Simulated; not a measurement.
# What HF and r²SCAN cost for SnSiBrCl2

SnSiBrCl2 has 5 atoms, and is taken here with a charge of +1 and with spin multiplicity 1. A run at the r²SCAN-D4/def2-SVP level (112 basis functions) finished in 2.3 s, on 2 threads of an Intel Xeon Platinum 8259CL (Cascade Lake). Every run below took under ten seconds.

Neighbour distances: Sn–Cl 2.31 Å, Sn–Si 3.00 Å, Si–Br 2.19 Å, Si–Cl 2.08 Å. Single points, run with an electronic-structure code. Each run used 2 threads of an Intel Xeon Platinum 8259CL (Cascade Lake).
- r²SCAN-D4 (def2-SVP, 112 functions; no search from other starts; core potential): 2.3 s; energy −3997.50260 hartree, HOMO–LUMO gap 2.81 eV
- HF (STO-3G, 72 functions): 1.2 s; energy −9702.68228 hartree

No ratio is drawn from the two times, since the runs differ in settings.

The r²SCAN-D4/def2-SVP run was launched with `dft run input.yaml --threads 2 --pin off --max-ram 4350MiB --events-out events.jsonl --progress --plain --runs-dir runs`.

Each time is the wall time of a single run on a shared host, where other jobs can slow it. The program was a development build of December 2026, and later builds may differ in speed. Unless noted, its times include a search for a lower state from other starts. The results hold for the settings shown, and need not be converged.
